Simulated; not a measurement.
# The cost of calculations on BGeNH6O

BGeNH6O (SMILES [BH2-]=[NH2+].[H][O+]=[Ge-][H]) has 10 atoms, and is taken here as neutral and with spin multiplicity 1. A run at the r²SCAN-D4/def2-SVP level (104 basis functions) took 4.2 s, on 2 threads of an Intel Xeon at 2.5 GHz (Skylake/Cascade Lake). Every run below took under ten seconds.

Neighbour distances include: Ge–O 1.79 Å, B–N 1.41 Å, Ge–H 1.65 Å, O–H 0.95 Å. No bond of normal length joins BNH4 and GeH2O, which come within 2.40 Å. Single points, run with an electronic-structure code. Each one ran with 2 threads of an Intel Xeon at 2.5 GHz (Skylake/Cascade Lake).
- r²SCAN-D4 (def2-SVP, 104 functions; no search from other starts): 4.2 s; energy −2234.98572 hartree
- HF (STO-3G, 39 functions): 0.87 s; energy −2207.17433 hartree

No ratio is drawn from the two times, since the runs differ in settings.

The r²SCAN-D4/def2-SVP run was launched with `dft run input.yaml --threads 2 --pin off --max-ram 4350MiB --events-out events.jsonl --progress --plain --runs-dir runs`.

Times are wall-clock times, each measured once on a host shared with other jobs, which makes it rough. The program was a development build of December 2026, and later builds may differ in speed. Unless noted, its times include a search for a lower state from other starts. Results belong to these settings; their convergence is not shown here.
